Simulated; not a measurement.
# How long does CCSD(T) take for MgH2S2?

MgH2S2 has 5 atoms, and is taken here with a charge of +1 and with spin multiplicity 2. A run at the CCSD(T)/def2-TZVPP level (144 basis functions) finished in 52 s, on 4 threads of an Arm Neoverse V1.

Neighbour distances: Mg–S 2.28 Å, S–H 1.35 Å. Single points, run with an electronic-structure code. Settings: unrestricted. Each run used 4 threads of an Arm Neoverse V1.

| Method | Basis | Energy (hartree) | Correlation energy (hartree) | Wall time | Notes |
| --- | --- | --- | --- | --- | --- |
| PBE-D4 | def2-TZVPP (144 functions) | −996.98769 | – | 3.8 s |  |
| r²SCAN-D4 | def2-TZVPP (144 functions) | −997.36992 | – | 9.5 s |  |
| B3LYP-D4 | def2-TZVPP (144 functions) | −997.50793 | – | 4.9 s |  |
| PBE0-D4 | def2-TZVPP (144 functions) | −997.05935 | – | 5.5 s |  |
| ωB97M-V | def2-TZVPP (144 functions) | −997.36532 | – | 51 s |  |
| B2PLYP | def2-TZVPP (144 functions) | −997.11744 | – | 19 s | 11 frozen orbitals |
| MP2 | def2-QZVPP (263 functions) | −996.25625 | −0.57949 | 19 s | 11 frozen orbitals |
| CCSD(T) | def2-TZVPP (144 functions) | −996.22190 | −0.57727 | 52 s | 11 frozen orbitals |

No ratio to PBE-D4/def2-TZVPP is drawn for the higher levels, because of different settings or searches for a lower state.

The CCSD(T)/def2-TZVPP run was launched with `dft run in.yaml --threads 4 --pin off --events-out ev --progress --plain --max-ram 10444MiB`.

Each time is the wall time of a single run on a host shared with other jobs, which makes it rough. The program was a development build of December 2026, and later builds may differ in speed. Unless noted, its times include a search for a lower state from other starts. Results belong to these settings; their convergence is not shown here.
